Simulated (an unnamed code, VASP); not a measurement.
# What HSE06 cost for Hf5Si9O12

The system is an interface cell of composition Hf5Si9O12. A run at the HSE06 level (26 atoms, 6×6×1 k mesh) needed 19 s in the unnamed code, on one NVIDIA H100 GPU and 4 threads of an AMD EPYC 7R13 (Zen 3).

Cell: 26 atoms, edges of 3.868, 3.868 and 26.037 Å, angles of 90°. Single points, run with the unnamed code. Settings: no spin polarisation. Each one ran with one NVIDIA H100 GPU and 4 threads of an AMD EPYC 7R13 (Zen 3).

| Method | Basis | k mesh | Gap (eV) | Largest force (eV/Å) | Wall time | Notes |
| --- | --- | --- | --- | --- | --- | --- |
| r²SCAN | PAW (an earlier set), 500 eV | 8×8×1 | 0.75 | 0.216 | 4.0 s | also forces |
| HSE06 | PAW (an earlier set), 420 eV | 6×6×1 | 1.14 | – | 19 s |  |

No ratio is drawn from the two times, since the runs differ in settings.

Another structure of this composition: 26 atoms, edges of 3.819, 3.819 and 25.357 Å, angles of 90°. Single point with forces and stress, computed with VASP 6.6.1. Settings: plane waves to 520 eV with PAW (Hf_pv, O, Si); an 8×8×1 k mesh; no spin polarisation. LDA result: gap 0.34 eV, largest force 0.069 eV/Å.

Each time is the wall time of a single run on a shared host, where other jobs can slow it. Other jobs may have used the GPU too. The unnamed code was a development build of December 2026, and later builds may differ in speed. Gaps lie between the cell's highest filled and lowest empty level on the k mesh. The results hold for the settings shown, and need not be converged.
